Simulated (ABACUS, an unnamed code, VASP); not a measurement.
Timings for PbTe: PBE, G₀W₀+BSE@PBE and more

The system is a crystal of composition PbTe. A run at the G₀W₀+BSE@PBE level (2 atoms, 6×6×6 k mesh) finished in 16 min in VASP, with 4 MPI ranks on an AMD EPYC 7R43 (Zen 3).

Cell: 2 atoms, space group Fm-3m, edges of 4.569 Å, angles of 60°, 33.73 Å³ per atom. Single points, run with VASP 6.6.1. Settings: no spin polarisation.

Method        Basis                         k mesh  Gap (eV)  Lowest direct exciton (eV)  Pressure (GPa)  Correlation energy (eV/atom)  Wall time  Hardware                                                  Notes
PBE           PAW (Pb_d, Te), 520 eV        4×4×4   0.73      –                           2.1             –                             8.7 s      1 MPI rank, AMD EPYC 9R14 (Zen 4)
r²SCAN        PAW (Pb_d, Te), 550 eV        4×4×4   1.02      –                           1.6             –                             42 s       1 MPI rank, Intel Xeon
HF            PAW (Pb_d, Te), 400 eV        4×4×4   5.18      –                           5.1             –                             7.3 min    1 MPI rank, Intel Xeon Platinum 8559C (Emerald Rapids)
B3LYP         PAW (Pb_d, Te), 520 eV        4×4×4   1.61      –                           4.1             –                             13 min     1 MPI rank, AMD EPYC 7R13 (Zen 3)
HSE06         PAW (Pb_d, Te), 520 eV        4×4×4   1.08      –                           1.0             –                             16 min     1 MPI rank, AMD EPYC 9R14 (Zen 4)                         also fields on a grid
HSE06         PAW (Pb_d, Te), 520 eV        4×4×4   1.08      –                           0.9             –                             7.2 min    1 × NVIDIA H100 + 1 MPI rank, AMD EPYC 7R13 (Zen 3)
PBE0          PAW (Pb_d, Te), 520 eV        4×4×4   1.72      –                           0.9             –                             10 min     1 MPI rank, AMD EPYC 9R14 (Zen 4)
PBE0          PAW (Pb_d, Te), 520 eV        6×6×6   1.65      –                           1.0             –                             50 min     2 MPI ranks, Intel Xeon Platinum 8488C (Sapphire Rapids)
RPA@PBE       PAW (Pb_d_GW, Te_GW), 250 eV  2×2×2   –         –                           –               −19.487                       67 s       4 MPI ranks, Intel Xeon Platinum 8375C (Ice Lake)         response to 167 eV, extrapolated
G₀W₀@HF       PAW (Pb_d_GW, Te_GW), 300 eV  4×4×4   2.48      –                           –               –                             8.3 min    4 MPI ranks, AMD EPYC 7R13 (Zen 3)                        236 bands; screening to 130 eV; PRECFOCK = Fast
G₀W₀@PBE      PAW (Pb_d_GW, Te_GW), 300 eV  4×4×4   1.09      –                           –               –                             8.7 min    4 MPI ranks, Intel Xeon Platinum 8259CL (Cascade Lake)    660 bands; screening to 200 eV; PRECFOCK = Fast
G₀W₀@SCAN     PAW (Pb_d_GW, Te_GW), 300 eV  4×4×4   1.11      –                           –               –                             2.1 min    4 MPI ranks, AMD EPYC 7R13 (Zen 3)                        236 bands; screening to 130 eV; PRECFOCK = Fast
G₀W₀+BSE@PBE  PAW (Pb_d_GW, Te_GW), 240 eV  6×6×6   1.07      1.02                        –               –                             16 min     4 MPI ranks, AMD EPYC 7R43 (Zen 3)                        111 bands; screening to 160 eV; BSE over 6 filled and 8 empty bands; PRECFOCK = Fast in GW

No ratio to PBE is drawn for the higher levels, because of different hardware or settings or possibly different loads on the hosts. From PBE to B3LYP the gap goes from 0.73 to 1.61 eV. The 2.48 eV of G₀W₀@HF is a quasiparticle gap; its starting point has 5.59 eV. The exciton of G₀W₀+BSE@PBE is to be compared with that run's direct quasiparticle gap of 1.07 eV. The times of r²SCAN, HF, B3LYP, HSE06 (CPU), HSE06 (GPU), PBE0 (4×4×4 mesh) and PBE0 (6×6×6 mesh) include a first step with PBE, which took 10 s, 5.2 s, 12 s, 8.8 s, 16 s, 10 s and 12 s. Of the 16 min for G₀W₀+BSE@PBE, the GW step itself took 9.7 min and the BSE step took 6.5 min.

The starting cell is the same as above. Relaxations of cell and atoms, computed with the unnamed code. Settings: no spin polarisation.

Method  Basis        k mesh  Relaxed volume (Å³/atom)  Gap (eV)  Hardware                         Notes
PBE     PAW, 420 eV  7×7×7   35.47                     1.08      1 thread, Intel Xeon at 2.3 GHz
r²SCAN  PAW, 500 eV  7×7×7   34.90                     1.32      1 thread, Intel Xeon at 2.3 GHz  also fields on a grid
HF      PAW, 420 eV  4×4×4   39.25                     5.82      2 threads, Arm Neoverse V2
B3LYP   PAW, 420 eV  4×4×4   36.99                     1.78      2 threads, Arm Neoverse V1

No ratio to PBE is drawn for r²SCAN or B3LYP, since the runs differ in hardware or settings.

Another cell: 2 atoms, space group Fm-3m, edges of 4.621 Å, angles of 60°, 34.90 Å³ per atom. Single points, computed with the unnamed code.

Method      Basis                           k mesh  Gap (eV)  Pressure (GPa)  Hardware                                            Notes
PBE         PAW, 420 eV                     6×6×6   0.80      0.6             4 threads, Arm Neoverse N1                          no spin polarisation; also forces, stress and fields on a grid
r²SCAN+SOC  fully relativistic PAW, 500 eV  8×8×8   0.15      −0.2            1 × NVIDIA H100 + 2 threads, AMD EPYC 7R13 (Zen 3)  noncollinear spin; also forces, stress and bands on a path
G₀W₀@PBE    PAW, 420 eV                     6×6×6   0.99      –               1 × NVIDIA H100 + 1 thread, AMD EPYC 7R13 (Zen 3)   113 empty bands; screening to 80 eV; contour deformation; no spin polarisation

No ratio to PBE is drawn for r²SCAN+SOC or G₀W₀@PBE, since the runs differ in hardware and settings. The 0.99 eV of G₀W₀@PBE is a quasiparticle gap; its starting point has 0.80 eV.

Cell: 2 atoms, space group Fm-3m, edges of 4.569 Å, angles of 60°, 33.73 Å³ per atom. Single points with stress, computed with ABACUS 3.10.1. Settings: no spin polarisation.

Method  Basis                                         k mesh  Gap (eV)  Pressure (GPa)  Hardware
PBE     PseudoDojo NC SR 0.4.1 PBE standard, 1129 eV  7×7×7   –         2.1             4 MPI ranks, Intel Xeon 6975P-C (Granite Rapids)
r²SCAN  SG15 ONCV 1.2 PBE, 1306 eV                    4×4×4   1.13      0.3             4 MPI ranks, Intel Xeon Platinum 8488C (Sapphire Rapids)

Each step of the G₀W₀+BSE@PBE run was launched with:
    mpirun -np 4 vasp_std > vasp.out

Each time is the wall time of a single run on a shared host, where other jobs can slow it. Other jobs may have used the GPU too. Gaps are read on the k mesh, which can miss the band edges. The 2×2×2 mesh is coarse, and a denser one would cost more. The results hold for the settings shown, and need not be converged.
